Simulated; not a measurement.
The cost of calculations on C3H6S2

C3H6S2 (SMILES C1CSCS1) has 11 atoms, and is taken here as neutral and with spin multiplicity 3, which need not be its ground state. A run at the CCSD(T)/def2-SVP level (108 basis functions) took 5.8 min, on 1 thread of an Arm Neoverse V1. Every run below took under ten minutes.

Neighbour distances: C–S 1.80 to 1.82 Å, C–C 1.51 Å, C–H 1.09 Å. Single points, run with an electronic-structure code. Settings: def2-SVP (108 functions); unrestricted. Hardware for each run: 1 thread of an Arm Neoverse V1.

Method     Energy (hartree)  Correlation energy (hartree)  Wall time  Notes
PBE        −913.29945        –                             40 s
revPBE     −913.62174        –                             40 s
r²SCAN     −913.67145        –                             2.8 min
HF         −911.61510        –                             25 s
B3LYP      −913.81767        –                             52 s
BHLYP      −913.69406        –                             28 s
CAM-B3LYP  −913.72322        –                             34 s
B2PLYP     −913.35529        –                             34 s       13 frozen orbitals
MP2        −912.28840        −0.67331                      24 s       13 frozen orbitals
CCSD(T)    −912.37355        −0.75846                      5.8 min    13 frozen orbitals

No ratio to PBE is drawn for the higher levels, because of different settings or searches for a lower state. MP2 gives 89 % of the correlation energy of CCSD(T).

The CCSD(T) run was launched with:
    dft run input.yaml --threads 1 --pin off --max-ram 3480MiB --events-out events.jsonl --progress --plain --runs-dir runs

Times are wall-clock times, each measured once on a host shared with other jobs, which makes it rough. The times of the program are those of a development build of December 2026. Unless noted, its times include a search for a lower state from other starts. The results hold for the settings shown, and need not be converged.
